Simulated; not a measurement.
# The cost of calculations on Sn4Te3

Sn4Te3 has 7 atoms, and is taken here as neutral and with spin multiplicity 3, which need not be its ground state. A run at the PBE0-D4/def2-SVP level (182 basis functions) finished in 47 s, on 4 threads of an Arm Neoverse V1. Every run below took under five minutes.

Neighbour distances: Sn–Te 2.92 to 2.97 Å, Sn–Sn 3.26 Å. Single points, run with an electronic-structure code. Settings: def2-SVP (182 functions); unrestricted; no search from other starts; core potential. Each run used 4 threads of an Arm Neoverse V1.

| Method | Energy (hartree) | Wall time | Notes |
| --- | --- | --- | --- |
| PBE-D4 | −1661.55321 | 28 s | started from an earlier run |
| r²SCAN-D4 | −1662.17215 | 73 s | started from an earlier run |
| PBE0-D4 | −1661.61519 | 47 s |  |

No ratio to PBE-D4 is drawn for r²SCAN-D4 or PBE0-D4, because of different settings or a start from an earlier run.

The PBE0-D4 run was launched with `dft run in.yaml --threads 4 --pin off --events-out ev --progress --plain --max-ram 4787MiB`.

Each time is the wall time of a single run on a host shared with other jobs, which makes it rough. The times of the program are those of a development build of December 2026. The results hold for the settings shown, and need not be converged.
